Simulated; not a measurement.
# W30Ag at 2 levels of theory: results, times and hardware

The system is a supercell of composition W30Ag. A run at the r²SCAN level (31 atoms, 2×2×2 k mesh) took 20 s, on 8 threads of an Intel Xeon Platinum 8259CL (Cascade Lake).

Cell: 31 atoms, edges of 9.006 Å, angles of 60°, 16.66 Å³ per atom. Single points with forces, run with an electronic-structure code. Settings: no spin polarisation. Hardware for each run: 8 threads of an Intel Xeon Platinum 8259CL (Cascade Lake).
- PBE (plane waves to 420 eV with PAW (an earlier set); 4×4×4 mesh): 75 s; no gap, largest force 0.223 eV/Å
- r²SCAN (plane waves to 500 eV with PAW (an earlier set); 2×2×2 mesh): 20 s; no gap, largest force 0.086 eV/Å

No ratio is drawn from the two times, since the runs differ in settings.

The r²SCAN run was launched with `dft run input.yaml --threads 8 --pin off --max-ram 18841MiB --backend cpu --events-out ev --progress --plain --runs-dir out`.

Times are wall-clock times, each measured once on a shared host, where other jobs can slow it. The program was a development build of December 2026, and later builds may differ in speed. Results belong to these settings; their convergence is not shown here.
